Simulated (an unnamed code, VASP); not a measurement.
# What HSE06 cost for Ti23SnO48

The system is a periodic cell of composition Ti23SnO48. A run at the HSE06 level (72 atoms, 1×1×1 k mesh) took 4.9 min in the unnamed code, on 7 threads of an Arm Neoverse V2.

Cell: 72 atoms, edges of 9.218, 9.218 and 8.822 Å, angles of 90°, 10.41 Å³ per atom. Single points with forces, populations and analysis of states, run with the unnamed code. Settings: a 1×1×1 k mesh; no spin polarisation. Hardware for each run: 7 threads of an Arm Neoverse V2.

| Method | Basis | Gap (eV) | Largest force (eV/Å) | Wall time |
| --- | --- | --- | --- | --- |
| r²SCAN | PAW, 500 eV | 2.24 | 0.270 | 26 s |
| HSE06 | PAW, 420 eV | 3.42 | 0.319 | 4.9 min |

No ratio is drawn from the two times, since the runs differ in settings.

The cell is the same as above. Single points with forces and stress, computed with VASP 6.6.1. Settings: plane waves to 520 eV with PAW (O, Sn_d, Ti_sv); no spin polarisation.

| Method | k mesh | Gap (eV) | Pressure (GPa) | Largest force (eV/Å) | Notes |
| --- | --- | --- | --- | --- | --- |
| PBEsol | 1×1×1 shifted | 2.64 | 0.6 | 0.046 | also fields on a grid |
| r²SCAN | 1×1×1 | 2.25 | 3.4 | 0.260 |  |

Each step of the r²SCAN (VASP) run was launched with `mpirun -np 1 vasp_gam > vasp.out`.

Times are wall-clock times, each measured once on a host shared with other jobs, which makes it rough. The times of the unnamed code are those of a development build of December 2026. Gaps are read on the k mesh, which can miss the band edges. The 1×1×1 mesh is coarse, and a denser one would cost more. Results belong to these settings; their convergence is not shown here.
